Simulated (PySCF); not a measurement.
# C6H8N2O at 2 levels of theory: results, times and hardware

C6H8N2O (SMILES Cc1nc(C2CC2)no1) has 17 atoms, and is taken here as neutral and with spin multiplicity 1. An NMR calculation at the PBE0/pcSseg-1 level (193 basis functions) needed 29 s in PySCF, on 1 thread of an Arm Neoverse V1.

Neighbour distances include: N–O 1.37 Å, C–O 1.34 Å, C–N 1.30 to 1.37 Å, C–C 1.45 to 1.51 Å. NMR calculations with field gradients, computed with PySCF 2.14.0 (with in-house routines). Settings: density fitting. Each run used 1 thread of an Arm Neoverse V1.

| Method | Basis | Mean C shielding (ppm) | Mean H shielding (ppm) | HOMO–LUMO gap (eV) | Wall time |
| --- | --- | --- | --- | --- | --- |
| BHandHLYP | pcseg-1 (166 functions) | 127.0 | 30.24 | 9.36 | 40 s |
| PBE0 | pcSseg-1 (193 functions) | 118.9 | 29.93 | 7.20 | 29 s |

No cost ratio is given, since the runs differ in settings.

Each time is the wall time of a single run on a host shared with other jobs, which makes it rough. Results belong to these settings; their convergence is not shown here.
